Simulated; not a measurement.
What PBE and CCSD(T) cost for C2H6Co

C2H6Co has 9 atoms, and is taken here as neutral and with spin multiplicity 4, which need not be its ground state. A run at the CCSD(T)/def2-TZVP level (143 basis functions) took 1.8 min, on 4 threads of an Arm Neoverse V2, building on an earlier run. Every run below took under five minutes.

Neighbour distances: Co–C 1.98 Å, C–H 1.10 Å. Single points, run with an electronic-structure code. Settings: unrestricted; no search from other starts. Each one ran with 4 threads of an Arm Neoverse V2.

Method     Basis                      Energy (hartree)  Correlation energy (hartree)  Wall time  Notes
LDA        def2-TZVP (143 functions)  −1459.24026       –                             2.3 s      started from an earlier run
PBE-D4     def2-TZVP (143 functions)  −1462.23550       –                             4.7 s      started from an earlier run
r²SCAN-D4  def2-TZVP (143 functions)  −1462.52071       –                             13 s       started from an earlier run
HF         STO-3G (34 functions)      −1444.75374       –                             0.20 s
B3LYP-D4   def2-TZVP (143 functions)  −1462.64094       –                             6.5 s      started from an earlier run
BHLYP-D4   def2-TZVP (143 functions)  −1462.49363       –                             9.0 s      started from an earlier run
LC-ωPBE    def2-TZVP (143 functions)  −1462.33736       –                             6.5 s      started from an earlier run
PBE-QIDH   def2-TZVP (143 functions)  −1462.05244       –                             6.5 s      7 frozen orbitals; started from an earlier run
RPA@PBE    def2-TZVP (143 functions)  −1461.87065       −1.38369                      7.0 s      7 frozen orbitals; started from an earlier run
CCSD(T)    def2-TZVP (143 functions)  −1461.50905       −0.88737                      1.8 min    7 frozen orbitals; started from an earlier run

No ratio to PBE-D4/def2-TZVP is drawn for the higher levels, because of different settings or a start from an earlier run. ⟨S²⟩ of the unrestricted determinant reaches 4.77, against 3.75 for a pure spin state.

The CCSD(T)/def2-TZVP run was launched with:
    dft run in.yaml --threads 4 --pin off --events-out ev --progress --plain --max-ram 3916MiB

Times are wall-clock times, each measured once on a shared host, where other jobs can slow it. The program was a development build of December 2026, and later builds may differ in speed. The results hold for the settings shown, and need not be converged.
